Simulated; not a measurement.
# Timings for C5H9BSi: HF and r²SCAN

C5H9BSi (SMILES BC1([SiH3])C=CC=C1) has 16 atoms, and is taken here as neutral and with spin multiplicity 1. A run at the r²SCAN-D4/def2-SVP level (147 basis functions) took 8.4 s, on 2 threads of an AMD EPYC (Zen 3). Every run below took under ten seconds.

Neighbour distances include: Si–C 1.94 Å, C–C 1.35 to 1.48 Å, B–C 1.54 Å, Si–H 1.46 Å. Single points, run with an electronic-structure code. Each one ran with 2 threads of an AMD EPYC (Zen 3).

| Method | Basis | Energy (hartree) | HOMO–LUMO gap (eV) | Wall time | Notes |
| --- | --- | --- | --- | --- | --- |
| r²SCAN-D4 | def2-SVP (147 functions) | −509.81654 | 3.47 | 8.4 s | no search from other starts |
| HF | STO-3G (48 functions) | −502.18351 | – | 1.3 s |  |

No ratio is drawn from the two times, since the runs differ in settings.

The r²SCAN-D4/def2-SVP run was launched with `dft run input.yaml --threads 2 --pin off --max-ram 5220MiB --events-out events.jsonl --progress --plain --runs-dir runs`.

Each time is the wall time of a single run on a host shared with other jobs, which makes it rough. The program was a development build of December 2026, and later builds may differ in speed. Unless noted, its times include a search for a lower state from other starts. The results hold for the settings shown, and need not be converged.
